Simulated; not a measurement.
# K2GeAsH3 at 2 levels of theory: results, times and hardware

K2GeAsH3 has 7 atoms, and is taken here as neutral and with spin multiplicity 1. A run at the r²SCAN-D4/def2-SVP level (127 basis functions) finished in 6.0 s, on 2 threads of an Intel Xeon at 2.5 GHz (Skylake/Cascade Lake). Every run below took under ten seconds.

Neighbour distances include: Ge–As 2.31 Å, K–As 3.13 to 3.56 Å, K–Ge 3.26 to 3.32 Å, As–H 1.56 Å. No bond of normal length joins K2GeAsH2 and H, which come within 2.20 Å. Single points, computed with an electronic-structure code. Each run used 2 threads of an Intel Xeon at 2.5 GHz (Skylake/Cascade Lake).

| Method | Basis | Energy (hartree) | Wall time | Notes |
| --- | --- | --- | --- | --- |
| r²SCAN-D4 | def2-SVP (127 functions) | −5513.71497 | 6.0 s | no search from other starts |
| HF | STO-3G (65 functions) | −5448.77819 | 1.4 s |  |

No ratio is drawn from the two times, since the runs differ in settings.

The r²SCAN-D4/def2-SVP run was launched with `dft run input.yaml --threads 2 --pin off --max-ram 4350MiB --events-out events.jsonl --progress --plain --runs-dir runs`.

Times are wall-clock times, each measured once on a shared host, where other jobs can slow it. The times of the program are those of a development build of December 2026. Unless noted, its times include a search for a lower state from other starts. The results hold for the settings shown, and need not be converged.
